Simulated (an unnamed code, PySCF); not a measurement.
# C5H7N3 at 3 levels of theory: results, times and hardware

C5H7N3 (SMILES Cc1cnnc(C)n1) has 15 atoms, and is taken here as neutral and with spin multiplicity 1.

Neighbour distances: N–N 1.30 Å, C–N 1.32 to 1.34 Å, C–C 1.40 to 1.49 Å, C–H 1.08 to 1.09 Å. Single points, computed with the unnamed code. Each run used 4 threads of an Arm Neoverse V2.

| Method | Basis | Energy (hartree) | Wall time | Notes |
| --- | --- | --- | --- | --- |
| r²SCAN-D4 | def2-SVP (147 functions) | −358.49550 | 1.9 s | no search from other starts |
| HF | STO-3G (47 functions) | −352.27472 | 0.20 s |  |

No ratio is drawn from the two times, since the runs differ in settings.

Another geometry was used too. Neighbour distances: N–N 1.41 Å, C–N 1.32 to 1.39 Å, C–C 1.38 to 1.52 Å, C–H 1.09 to 1.10 Å. Single point, run with PySCF 2.14.0 (with in-house routines). Settings: ma-def2-SVP (179 functions); density fitting; PBE0-D3(BJ). Result: energy −358.29641 hartree, HOMO–LUMO gap 4.85 eV, dipole 3.42 D.

The r²SCAN-D4/def2-SVP run was launched with `dft run input.yaml --threads 4 --pin off --max-ram 7830MiB --events-out events.jsonl --progress --plain --runs-dir runs`.

Each time is the wall time of a single run on a shared host, where other jobs can slow it. The times of the unnamed code are those of a development build of December 2026. Unless noted, its times include a search for a lower state from other starts. The results hold for the settings shown, and need not be converged.
